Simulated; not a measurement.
C3H4ClSi: results and run times by method

C3H4ClSi (SMILES C#C[Si](C)Cl) has 9 atoms, and is taken here as neutral and with spin multiplicity 2. A run at the CCSD(T)/def2-TZVPP level (233 basis functions) took 3.3 min, on 4 threads of an Intel Xeon 6975P-C (Granite Rapids).

Neighbour distances: Si–Cl 2.06 Å, Si–C 1.81 to 1.86 Å, C–C 1.21 Å, C–H 1.07 to 1.09 Å. Single points, run with an electronic-structure code. Settings: unrestricted. Hardware for each run: 4 threads of an Intel Xeon 6975P-C (Granite Rapids).

Method        Basis                       Energy (hartree)  Correlation energy (hartree)  Dipole (D)  Wall time  Notes
LDA           def2-TZVPP (233 functions)  −862.70117        –                             –           1.0 s
BLYP-D4       def2-TZVPP (233 functions)  −866.40977        –                             –           1.6 s
B97M-V        def2-TZVPP (233 functions)  −866.25688        –                             –           6.0 s
r²SCAN-D4     def2-TZVPP (233 functions)  −866.32237        –                             1.88        3.6 s      also forces
CAM-B3LYP-D4  def2-TZVPP (233 functions)  −866.40220        –                             –           4.8 s
HSE06-D4      def2-TZVPP (233 functions)  −866.01153        –                             –           4.3 s
PBE0-D4       def2-TZVPP (233 functions)  −866.03296        –                             –           3.2 s
B2PLYP        def2-TZVPP (233 functions)  −866.09151        –                             –           4.9 s      13 frozen orbitals
MP2           def2-QZVPP (431 functions)  −865.24778        −0.81060                      –           31 s       13 frozen orbitals
RPA@PBE       def2-TZVPP (233 functions)  −865.61727        −1.26349                      –           3.9 s      13 frozen orbitals
CCSD(T)       def2-TZVPP (233 functions)  −865.24884        −0.83819                      –           3.3 min    13 frozen orbitals

No ratio to LDA/def2-TZVPP is drawn for the higher levels, because of different settings or searches for a lower state.

The CCSD(T)/def2-TZVPP run was launched with:
    dft run in.yaml --threads 4 --pin off --events-out ev --progress --plain --max-ram 10444MiB

Each time is the wall time of a single run on a host shared with other jobs, which makes it rough. The times of the program are those of a development build of December 2026. Unless noted, its times include a search for a lower state from other starts. Results belong to these settings; their convergence is not shown here.
